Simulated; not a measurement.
# What PBE and PBE0 cost for C12H16Se2Zr

C12H16Se2Zr has 31 atoms, and is taken here with a charge of −1 and with spin multiplicity 2. A run at the PBE0-D4/def2-TZVP level (604 basis functions) took 18 s, on one NVIDIA H100 GPU and 2 threads of an AMD EPYC 7R13 (Zen 3). Every run below took under a minute.

Neighbour distances include: Zr–Se 2.64 Å, Zr–C 2.49 to 2.55 Å, C–Se 1.98 Å, C–C 1.42 to 1.43 Å. Single points, run with an electronic-structure code. Settings: def2-TZVP (604 functions); unrestricted; no search from other starts; density fitting; core potential. Each run used one NVIDIA H100 GPU and 2 threads of an AMD EPYC 7R13 (Zen 3).
- PBE-D4 (started from an earlier run): 18 s; energy −5316.12218 hartree
- revPBE-D4 (started from an earlier run): 23 s; energy −5317.02118 hartree
- r²SCAN-D4 (started from an earlier run): 24 s; energy −5317.15593 hartree
- LC-ωPBE (started from an earlier run): 27 s; energy −5316.43283 hartree
- PBE0-D4: 18 s; energy −5316.30736 hartree
- r²SCANh-D4 (started from an earlier run): 24 s; energy −5317.11566 hartree

No ratio to PBE-D4 is drawn for the higher levels, because of different settings or a start from an earlier run. The highest filled level lies above zero in at least one run, where the extra charge is then held only by the finite basis. A busy host probably lengthened these runs.

The PBE0-D4 run was launched with `dft run in.yaml --threads 2 --pin off --events-out ev --progress --plain --max-ram 32768MiB --backend cuda --devices 0, --max-vram 18GiB`.

Times are wall-clock times, each measured once on a host shared with other jobs, which makes it rough. Other jobs may have used the GPU too. The program was a development build of December 2026, and later builds may differ in speed. Results belong to these settings; their convergence is not shown here.
